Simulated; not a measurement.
How long does r²SCAN take for Pb6S7?

Pb6S7 has 13 atoms, and is taken here as neutral and with spin multiplicity 3, which need not be its ground state. A run at the r²SCAN-D4/def2-SVP level (282 basis functions) needed 3.9 min, on 4 threads of an Arm Neoverse V1, building on an earlier run.

Neighbour distances: Pb–S 2.60 to 3.06 Å, S–S 2.12 Å. Single points, run with an electronic-structure code. Settings: def2-SVP (282 functions); unrestricted; no search from other starts; core potential. Each one ran with 4 threads of an Arm Neoverse V1.

Method     Energy (hartree)  Wall time  Notes
PBE-D4     −3943.31270       1.8 min
r²SCAN-D4  −3944.62825       3.9 min    started from an earlier run

No ratio is drawn from the two times, since the runs differ in settings.

The r²SCAN-D4 run was launched with:
    dft run in.yaml --threads 4 --pin off --events-out ev --progress --plain --max-ram 6963MiB

Times are wall-clock times, each measured once on a shared host, where other jobs can slow it. The program was a development build of December 2026, and later builds may differ in speed. Results belong to these settings; their convergence is not shown here.
